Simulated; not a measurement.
# The cost of calculations on Sn2H4O6

Sn2H4O6 has 12 atoms, and is taken here with a charge of +1 and with spin multiplicity 2. A run at the PBE0-D4/def2-TZVP level (310 basis functions) took 28 s, on 4 threads of an Arm Neoverse V2.

Neighbour distances: Sn–O 1.99 to 2.39 Å, O–O 1.46 to 1.47 Å, O–H 0.97 to 1.01 Å. Single points, run with an electronic-structure code. Settings: def2-TZVP (310 functions); unrestricted; no search from other starts; core potential. Hardware for each run: 4 threads of an Arm Neoverse V2.

| Method | Energy (hartree) | Wall time | Notes |
| --- | --- | --- | --- |
| PBE-D4 | −881.78033 | 12 s | started from an earlier run |
| LC-ωPBE | −881.94557 | 35 s | started from an earlier run |
| PBE0-D4 | −881.72980 | 28 s |  |

No ratio to PBE-D4 is drawn for LC-ωPBE or PBE0-D4, because of different settings or a start from an earlier run.

The PBE0-D4 run was launched with `dft run in.yaml --threads 4 --pin off --events-out ev --progress --plain --max-ram 8704MiB`.

Each time is the wall time of a single run on a host shared with other jobs, which makes it rough. The program was a development build of December 2026, and later builds may differ in speed. Results belong to these settings; their convergence is not shown here.
